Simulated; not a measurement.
# The cost of calculations on NaSiH3O

NaSiH3O has 6 atoms, and is taken here as neutral and with spin multiplicity 1. A run at the CCSD(T)/def2-TZVPP level (147 basis functions) needed 22 s, on 2 threads of an Arm Neoverse V2. Every run below took under a minute.

Neighbour distances include: Na–Si 2.84 Å, Si–O 1.58 Å, Na–O 2.10 Å, Si–H 1.69 Å. Single points, computed with an electronic-structure code. Settings: def2-TZVPP (147 functions). Each one ran with 2 threads of an Arm Neoverse V2.

| Method | Energy (hartree) | Correlation energy (hartree) | HOMO–LUMO gap (eV) | Wall time | Notes |
| --- | --- | --- | --- | --- | --- |
| PBE-D4 | −528.51137 | – | – | 1.6 s |  |
| r²SCAN-D4 | −528.76159 | – | – | 3.3 s |  |
| B3LYP-D4 | −528.90537 | – | – | 2.4 s |  |
| PBE0-D4 | −528.54735 | – | 4.00 | 1.9 s |  |
| ωB97M-V | −528.79426 | – | – | 7.5 s |  |
| CCSD(T) | −528.03230 | −0.60058 | – | 22 s | 7 frozen orbitals |

At the same numerical settings on the same kind of machine, r²SCAN-D4 took about 2.1 times as long as PBE-D4, ωB97M-V about 4.9 times and CCSD(T) about 14 times.

The CCSD(T) run was launched with `dft run in.yaml --threads 2 --pin off --events-out ev --progress --plain --max-ram 4352MiB`.

Each time is the wall time of a single run on a host shared with other jobs, which makes it rough. The times of the program are those of a development build of December 2026. Unless noted, its times include a search for a lower state from other starts. The results hold for the settings shown, and need not be converged.
